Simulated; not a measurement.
# TiIn14O24: results and run times by method

The system is a supercell of composition TiIn14O24. A run at the PBE0 level (39 atoms, 1×1×1 shifted k mesh) took 4.8 min, on 8 threads of an Arm Neoverse V1, building on an earlier run. Every run below took under five minutes.

Cell: 39 atoms, edges of 8.910 Å, angles of 109.5°, 13.96 Å³ per atom. Single points with forces, run with an electronic-structure code. Settings: a 1×1×1 shifted k mesh; no spin polarisation. Hardware for each run: 8 threads of an Arm Neoverse V1.

| Method | Basis | Gap (eV) | Largest force (eV/Å) | Wall time |
| --- | --- | --- | --- | --- |
| PBE | PAW (an earlier set), 550 eV | 0.02 | 0.031 | 12 s |
| r²SCAN | PAW (an earlier set), 500 eV | 0.02 | 0.217 | 16 s |

No cost ratio is given, since the runs differ in settings.

Cell: 39 atoms, edges of 8.910 Å, angles of 109.5°, 13.96 Å³ per atom. Its atoms' positions may differ from those above. Single points with forces, computed with an electronic-structure code. Settings: plane waves to 420 eV with PAW (an earlier set); a 1×1×1 shifted k mesh; no spin polarisation. Hardware for each run: 8 threads of an Arm Neoverse V1.

| Method | Gap (eV) | Largest force (eV/Å) | Wall time | Notes |
| --- | --- | --- | --- | --- |
| PBE | none | 2.980 | 8.2 s |  |
| PBE0 | 1.11 | 3.448 | 4.8 min | started from an earlier run |

No ratio is drawn from the two times, since the runs differ in settings. PBE0 gives a gap of 1.11 eV where PBE gives none. At one k point in this cell, the results of PBE0 may be off. The forces show that the atoms are well away from equilibrium.

The PBE0 run was launched with `dft run input.yaml --threads 8 --pin off --max-ram 18841MiB --backend cpu --events-out ev --progress --plain --runs-dir out`.

Times are wall-clock times, each measured once on a host shared with other jobs, which makes it rough. The program was a development build of December 2026, and later builds may differ in speed. Gaps lie between the cell's highest filled and lowest empty level on the k mesh. The 1×1×1 mesh is coarse, and a denser one would cost more. Results belong to these settings; their convergence is not shown here.
